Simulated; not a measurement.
# What PBEsol and PBE0 cost for C3H6BF

C3H6BF (SMILES BC1(F)CC1) has 11 atoms, and is taken here as neutral and with spin multiplicity 3, which need not be its ground state. A run at the PBE0/def2-TZVPD level (242 basis functions) finished in 41 s, on 2 threads of an Intel Xeon 6975P-C (Granite Rapids). Every run below took under a minute.

Neighbour distances include: C–F 1.38 Å, C–C 1.48 to 1.53 Å, B–C 1.53 Å, C–H 1.09 Å. Single point, run with an electronic-structure code. Settings: def2-TZVPD (242 functions); unrestricted. PBE0 took 41 s on 2 threads of an Intel Xeon 6975P-C (Granite Rapids). Result: energy −242.19662 hartree.

Another geometry was used too. Neighbour distances include: C–F 1.38 Å, C–C 1.48 to 1.52 Å, B–C 1.52 Å, C–H 1.08 Å. Single point, computed with an electronic-structure code. Settings: def2-mTZVPP (130 functions); restricted open-shell. PBEsol-D4 took 9.5 s on 4 threads of an Arm Neoverse V2. Result: energy −241.23656 hartree.

The PBE0/def2-TZVPD run was launched with `dft run input.yaml --threads 2 --pin off --max-ram 5220MiB --events-out events.jsonl --progress --plain --runs-dir runs`.

Times are wall-clock times, each measured once on a host shared with other jobs, which makes it rough. The times of the program are those of a development build of December 2026. Unless noted, its times include a search for a lower state from other starts. The results hold for the settings shown, and need not be converged.
